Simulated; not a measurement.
# What PBE and CCSDT(Q) cost for Si3H

Si3H has 4 atoms, and is taken here as neutral and with spin multiplicity 2. A run at the CCSDT(Q)/cc-pVDZ level (59 basis functions) took 5.6 min, on 1 thread of an AMD EPYC.

Neighbour distances: Si–Si 2.28 Å, Si–H 1.55 Å. Single points, run with an electronic-structure code. Settings: cc-pVDZ (59 functions); unrestricted. Each one ran with 1 thread of an AMD EPYC.

| Method | Energy (hartree) | Correlation energy (hartree) | Wall time | Notes |
| --- | --- | --- | --- | --- |
| BLYP | −868.92499 | – | 20 s |  |
| PBE | −868.48434 | – | 21 s |  |
| r²SCAN | −868.83259 | – | 50 s |  |
| HF | −867.22112 | – | 16 s |  |
| B3LYP | −868.96671 | – | 30 s |  |
| HSE06 | −868.52919 | – | 46 s |  |
| ωB97M-V | −868.84962 | – | 75 s |  |
| B2PLYP | −868.53003 | – | 24 s | 15 frozen orbitals |
| RPA@PBE | −867.65022 | −0.50559 | 25 s | 15 frozen orbitals |
| CCSD(T) | −867.51049 | −0.28937 | 1.9 min | 15 frozen orbitals |
| CCSDT(Q) | −867.51563 | −0.29451 | 5.6 min | 15 frozen orbitals |

No ratio to PBE is drawn for the higher levels, because of searches for a lower state. ⟨S²⟩ of the unrestricted determinant reaches 1.34, against 0.75 for a pure spin state. CCSDT(Q) lies 5.14 millihartree below CCSD(T). The T1 diagnostic reaches 0.077, so coupled cluster is less dependable here than usual.

The CCSDT(Q) run was launched with `dft run in.yaml --threads 1 --pin off --events-out ev --progress --plain --max-ram 2393MiB`.

Times are wall-clock times, each measured once on a shared host, where other jobs can slow it. The times of the program are those of a development build of December 2026. Unless noted, its times include a search for a lower state from other starts. Results belong to these settings; their convergence is not shown here.
